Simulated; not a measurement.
# What PBE0 and CCSD(T) cost for C2OSe

C2OSe (SMILES O=C=C=[Se]) has 4 atoms, and is taken here as neutral and with spin multiplicity 3, which need not be its ground state. A run at the CCSD(T)/def2-TZVPP level (141 basis functions) finished in 59 s, on 1 thread of an Arm Neoverse V2. Every run below took under five minutes.

Neighbour distances: C–Se 1.74 Å, C–O 1.19 Å, C–C 1.30 Å. Single points, computed with an electronic-structure code. Settings: unrestricted. Hardware for each run: 1 thread of an Arm Neoverse V2.
- PBE0 (def2-TZVPD, 171 functions; also forces): 11 s; energy −2552.51695 hartree, dipole 1.75 D
- CCSD(T) (def2-TZVPP, 141 functions; 12 frozen orbitals): 59 s; energy −2551.23147 hartree, correlation energy −0.80663 hartree

No ratio is drawn from the two times, since the runs differ in settings.

The CCSD(T)/def2-TZVPP run was launched with `dft run input.yaml --threads 1 --pin off --max-ram 2610MiB --events-out events.jsonl --progress --plain --runs-dir runs`.

Each time is the wall time of a single run on a host shared with other jobs, which makes it rough. The times of the program are those of a development build of December 2026. Unless noted, its times include a search for a lower state from other starts. The results hold for the settings shown, and need not be converged.
